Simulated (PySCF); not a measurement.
# How long does PBE0 take for CH3AlCl2Li?

CH3AlCl2Li has 8 atoms, and is taken here with a charge of +1 and with spin multiplicity 1. A run at the PBE0-D3(BJ)/def2-TZVP level (174 basis functions) took 5.6 s in PySCF, on 1 thread of an Arm Neoverse V1. Every run below took under ten seconds.

Neighbour distances include: Al–Cl 2.15 Å, Li–Cl 2.37 to 2.38 Å, Al–C 1.91 Å, Li–Al 3.09 Å. Single points, run with PySCF 2.14.0 (with in-house routines). Settings: def2-TZVP (174 functions); density fitting. Hardware for each run: 1 thread of an Arm Neoverse V1.
- BHandHLYP: 4.6 s; energy −1210.26082 hartree, HOMO–LUMO gap 9.85 eV
- PBE0-D3(BJ): 5.6 s; energy −1209.80314 hartree, HOMO–LUMO gap 8.11 eV
- ωB97X-D3(BJ): 5.9 s; energy −1210.35960 hartree, HOMO–LUMO gap 12.17 eV

No ratio to BHandHLYP is drawn for PBE0-D3(BJ), since the runs differ in settings.

Each time is the wall time of a single run on a host shared with other jobs, which makes it rough. The results hold for the settings shown, and need not be converged.
